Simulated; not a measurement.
# The cost of calculations on InAlNH4F

InAlNH4F (SMILES [NH2][AlH-]([F])[InH+]) has 8 atoms, and is taken here as neutral and with spin multiplicity 1. A run at the CCSD(T)/def2-SVP level (92 basis functions) needed 6.6 s, on 1 thread of an Intel Xeon 6975P-C (Granite Rapids).

Neighbour distances include: In–Al 2.84 Å, Al–F 1.68 Å, Al–N 1.84 Å, In–H 1.81 Å. Single points, computed with an electronic-structure code. Settings: core potential. Each run used 1 thread of an Intel Xeon 6975P-C (Granite Rapids).

| Method | Basis | Energy (hartree) | Correlation energy (hartree) | Wall time | Notes |
| --- | --- | --- | --- | --- | --- |
| MP2 | def2-TZVPP (210 functions) | −588.36855 | −0.83904 | 5.4 s | 11 frozen orbitals |
| CCSD(T) | def2-SVP (92 functions) | −587.80057 | −0.55889 | 6.6 s | 11 frozen orbitals |

No cost ratio is given, since the runs differ in settings.

Another geometry was used too. Neighbour distances include: In–Al 2.85 Å, Al–F 1.66 Å, Al–N 1.79 Å, In–H 1.95 Å. Single point, computed with an electronic-structure code. Settings: def2-SVP (92 functions); no search from other starts; core potential. r²SCAN-D4 took 1.5 s on 1 thread of an Intel Xeon 6975P-C (Granite Rapids). Result: energy −589.42036 hartree, HOMO–LUMO gap 2.82 eV.

The CCSD(T)/def2-SVP run was launched with `dft run input.yaml --threads 1 --pin off --max-ram 2610MiB --events-out events.jsonl --progress --plain --runs-dir runs`.

Times are wall-clock times, each measured once on a shared host, where other jobs can slow it. The times of the program are those of a development build of December 2026. Unless noted, its times include a search for a lower state from other starts. The results hold for the settings shown, and need not be converged.
